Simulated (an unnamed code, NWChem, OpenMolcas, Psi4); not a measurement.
SiHF at 18 levels of theory: results, times and hardware

SiHF (SMILES F[SiH]) has 3 atoms, and is taken here as neutral and with spin multiplicity 1. A run at the CCSD(T)/def2-TZVPPD level (105 basis functions) needed 9.3 s in the unnamed code, on 1 thread of an Arm Neoverse V1.

Neighbour distances: Si–F 1.61 Å, Si–H 1.54 Å. Single points, computed with the unnamed code.

Method    Basis                        Energy (hartree)  Correlation energy (hartree)  HOMO–LUMO gap (eV)  Wall time  Hardware                         Notes
PBE       def2-TZVPPD (105 functions)  −389.74111        –                             2.31                3.9 s      1 thread, Arm Neoverse V1
SVWN5     def2-TZVPPD (105 functions)  −388.19059        –                             2.17                2.8 s      1 thread, Arm Neoverse V1
r²SCAN    def2-TZVPPD (105 functions)  −389.91187        –                             2.67                7.8 s      1 thread, Arm Neoverse V1
HF        def2-TZVPPD (105 functions)  −389.01027        –                             10.03               2.3 s      1 thread, Arm Neoverse V1
B3LYP     def2-TZVPPD (105 functions)  −390.01135        –                             3.94                5.1 s      1 thread, Arm Neoverse V1
PBE0      def2-TZVPPD (105 functions)  −389.76472        –                             4.31                4.5 s      1 thread, Arm Neoverse V1
ωB97M-V   def2-TZVPPD (105 functions)  −389.94566        –                             8.45                26 s       1 thread, Arm Neoverse V1
B2PLYP    def2-TZVPPD (105 functions)  −389.81735        –                             –                   6.9 s      1 thread, Arm Neoverse V1        6 frozen orbitals
MP2       def2-TZVPPD (105 functions)  −389.36534        −0.35507                      –                   2.8 s      1 thread, Arm Neoverse V1        6 frozen orbitals
RPA@PBE0  def2-TZVPPD (105 functions)  −389.52658        −0.53098                      –                   7.2 s      1 thread, Arm Neoverse V1        6 frozen orbitals
CCSD(T)   def2-TZVPPD (105 functions)  −389.39500        −0.38472                      –                   9.3 s      1 thread, Arm Neoverse V1        6 frozen orbitals
CCSDT     STO-3G (15 functions)        −384.24364        −0.07521                      –                   0.20 s     1 thread, AMD EPYC 9R14 (Zen 4)  6 frozen orbitals
CCSDT(Q)  STO-3G (15 functions)        −384.24406        −0.07563                      –                   0.30 s     1 thread, AMD EPYC 9R14 (Zen 4)  6 frozen orbitals
CCSDTQ    STO-3G (15 functions)        −384.24385        −0.07541                      –                   2.8 s      1 thread, AMD EPYC 9R14 (Zen 4)  6 frozen orbitals
full CI   STO-3G (15 functions)        −384.24381        –                             –                   6.2 s      1 thread, AMD EPYC 9R14 (Zen 4)  6 frozen orbitals

On like hardware and at like settings, B2PLYP/def2-TZVPPD took about 1.8 times as long as PBE/def2-TZVPPD, MP2/def2-TZVPPD about 0.71 times and RPA@PBE0/def2-TZVPPD about 1.8 times. A ratio under one can come from fewer iterations or a quieter host. No ratio to PBE/def2-TZVPPD is drawn for some of the others, since the runs differ in hardware or settings. MP2/def2-TZVPPD gives 92 % of the correlation energy of CCSD(T)/def2-TZVPPD. A busy host probably lengthened the run of full CI/STO-3G.

The geometry is the same as above. Single points, computed with Psi4 1.11. Settings: def2-TZVPPD (105 functions).

Method      Energy (hartree)  Correlation energy (hartree)  HOMO–LUMO gap (eV)  Dipole (D)  Hardware                                       Notes
PBE         −389.74111        –                             2.31                0.85        1 thread, Intel Xeon Platinum 8175M (Skylake)
r²SCAN      −389.91185        –                             2.67                0.85        1 thread, Intel Xeon Platinum 8175M (Skylake)  also forces
HF          −389.01027        –                             10.03               1.10        1 thread, Intel Xeon 6975P-C (Granite Rapids)  also forces
PBE0        −389.76472        –                             4.31                0.96        1 thread, Intel Xeon Platinum 8175M (Skylake)
DSD-PBEP86  −389.57892        –                             –                   –           1 thread, Intel Xeon 6975P-C (Granite Rapids)  6 frozen orbitals; density fitting for correlation
MP2         −389.36534        −0.35507                      –                   –           1 thread, Intel Xeon 6975P-C (Granite Rapids)  6 frozen orbitals
MP3         −389.37546        −0.36518                      –                   –           1 thread, Intel Xeon 6975P-C (Granite Rapids)  6 frozen orbitals
CCSD        −389.38339        −0.37312                      –                   –           1 thread, Intel Xeon 6975P-C (Granite Rapids)  6 frozen orbitals

No ratio to PBE is drawn for the higher levels, since the runs differ in hardware or settings. MP2 gives 95 % of the correlation energy of CCSD.

The geometry is the same as above. Single points, computed with OpenMolcas 26.06. Settings: def2-TZVPPD (105 functions). Each run used 1 thread of an AMD EPYC 7R43 (Zen 3).

Method   Energy (hartree)  Correlation energy (hartree)  HOMO–LUMO gap (eV)  Dipole (D)  Notes
PBE      −389.74111        –                             2.31                0.85        also forces
r²SCAN   −389.91187        –                             2.67                0.85        also forces
HF       −389.01027        –                             10.03               1.10        also forces
PBE0     −389.76472        –                             4.31                0.96        also forces
B2PLYP   −389.81735        –                             –                   –           6 frozen orbitals
MP2      −389.36534        −0.35507                      –                   –           6 frozen orbitals
CCSD(T)  −389.39499        −0.38472                      –                   –           6 frozen orbitals; Cholesky decomposition

The geometry is the same as above. Single points, run with NWChem 7.3.0.

Method   Basis                        Energy (hartree)  Correlation energy (hartree)  HOMO–LUMO gap (eV)  Dipole (D)  Hardware                         Notes
PBE      cc-pVTZ (78 functions)       −389.73290        –                             2.31                0.76        1 thread, AMD EPYC 9R45 (Zen 5)  also forces
r²SCAN   cc-pVDZ (37 functions)       −389.84761        –                             2.66                0.85        1 thread, AMD EPYC 9R45 (Zen 5)  also forces
HF       def2-TZVPPD (105 functions)  −389.01027        –                             10.03               1.10        1 thread, Intel Xeon at 2.3 GHz  also forces
PBE0     def2-TZVPPD (105 functions)  −389.76472        –                             4.31                0.96        1 thread, Intel Xeon at 2.3 GHz  also forces
MP2      def2-TZVPPD (105 functions)  −389.36534        −0.35507                      –                   –           1 thread, Intel Xeon at 2.3 GHz  6 frozen orbitals; also forces
CCSD(T)  def2-TZVPPD (105 functions)  −389.39500        −0.38472                      –                   –           1 thread, Intel Xeon at 2.3 GHz  6 frozen orbitals

No ratio to PBE/cc-pVTZ is drawn for the higher levels, since the runs differ in hardware or settings. MP2/def2-TZVPPD gives 92 % of the correlation energy of CCSD(T)/def2-TZVPPD.

The CCSD(T)/def2-TZVPPD (unnamed code) run was launched with:
    dft run run.yaml --threads 1 --pin off --max-ram 3480MiB --events-out events.jsonl --progress --plain --runs-dir runs

Times are wall-clock times, each measured once on a shared host, where other jobs can slow it. The unnamed code was a development build of December 2026, and later builds may differ in speed. Unless noted, its times include a search for a lower state from other starts. Results belong to these settings; their convergence is not shown here.
